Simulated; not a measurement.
# The cost of calculations on MgSc

The system is a crystal of composition MgSc. A relaxation of cell and atoms at the r²SCAN level (2 atoms, 16×16×16 k mesh) needed 22 s, on 1 thread of a virtual AMD Turin (Zen 5). Every run below took under a minute.

Starting cell: 2 atoms, space group Pm-3m, edges of 3.596 Å, angles of 90°, 23.26 Å³ per atom. Relaxations of cell and atoms, computed with an electronic-structure code. Settings: a 16×16×16 k mesh; no spin polarisation.

| Method | Basis | Relaxed volume (Å³/atom) | Gap (eV) | Wall time | Hardware | Notes |
| --- | --- | --- | --- | --- | --- | --- |
| PBE | PAW, 420 eV | 23.30 | none | 23 s | 1 thread, Arm Neoverse V1 | also fields on a grid |
| r²SCAN | PAW, 500 eV | 23.29 | none | 22 s | 1 thread, virtual AMD Turin (Zen 5) |  |

No cost ratio is given, since the runs differ in hardware and settings.

The r²SCAN run was launched with `dft run input.yaml --threads 1 --pin off --max-ram 3072MiB --backend cpu --events-out ev --progress --plain --runs-dir out`.

Each time is the wall time of a single run on a shared host, where other jobs can slow it. The program was a development build of December 2026, and later builds may differ in speed. Results belong to these settings; their convergence is not shown here.
